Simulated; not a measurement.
# What HF and r²SCAN cost for C3H10AlB

C3H10AlB has 15 atoms, and is taken here as neutral and with spin multiplicity 1. A run at the r²SCAN-D4/def2-SVP level (124 basis functions) finished in 2.0 s, on 2 threads of an Arm Neoverse V2. Every run below took under ten seconds.

Neighbour distances include: Al–C 2.17 Å, Al–B 2.23 Å, C–C 1.34 to 1.49 Å, B–C 1.65 Å. Single points, computed with an electronic-structure code. Hardware for each run: 2 threads of an Arm Neoverse V2.
- r²SCAN-D4 (def2-SVP, 124 functions; no search from other starts): 2.0 s; energy −387.27786 hartree
- HF (STO-3G, 39 functions): 0.16 s; energy −381.37379 hartree

No ratio is drawn from the two times, since the runs differ in settings.

The r²SCAN-D4/def2-SVP run was launched with `dft run input.yaml --threads 2 --pin off --max-ram 4350MiB --events-out events.jsonl --progress --plain --runs-dir runs`.

Each time is the wall time of a single run on a host shared with other jobs, which makes it rough. The program was a development build of December 2026, and later builds may differ in speed. Unless noted, its times include a search for a lower state from other starts. Results belong to these settings; their convergence is not shown here.
